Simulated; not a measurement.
# The cost of calculations on C5H7BrO2

C5H7BrO2 (SMILES O=CC1COCC1Br) has 15 atoms, and is taken here as neutral and with spin multiplicity 1. A run at the CCSD(T)/def2-SVP level (165 basis functions) finished in 3.4 min, on 2 threads of an Intel Xeon at 2.7 GHz. Every run below took under five minutes.

Neighbour distances: C–Br 1.97 Å, C–O 1.21 to 1.42 Å, C–C 1.52 to 1.54 Å, C–H 1.10 to 1.12 Å. Single points, computed with an electronic-structure code. Hardware for each run: 2 threads of an Intel Xeon at 2.7 GHz.
- MP2 (def2-TZVPP, 363 functions; 16 frozen orbitals): 47 s; energy −2917.22730 hartree, correlation energy −1.56325 hartree
- CCSD(T) (def2-SVP, 165 functions; 16 frozen orbitals): 3.4 min; energy −2916.31645 hartree, correlation energy −1.36346 hartree

No cost ratio is given, since the runs differ in settings.

Another geometry was used too. Neighbour distances: C–Br 1.95 Å, C–O 1.19 to 1.41 Å, C–C 1.51 to 1.55 Å, C–H 1.09 to 1.11 Å. Single point, run with an electronic-structure code. Settings: def2-SVP (165 functions); no search from other starts. r²SCAN-D4 took 6.0 s on 2 threads of an Intel Xeon at 2.7 GHz. Result: energy −2918.55271 hartree, HOMO–LUMO gap 4.43 eV.

The CCSD(T)/def2-SVP run was launched with `dft run input.yaml --threads 2 --pin off --max-ram 5220MiB --events-out events.jsonl --progress --plain --runs-dir runs`.

Times are wall-clock times, each measured once on a host shared with other jobs, which makes it rough. The times of the program are those of a development build of December 2026. Unless noted, its times include a search for a lower state from other starts. Results belong to these settings; their convergence is not shown here.
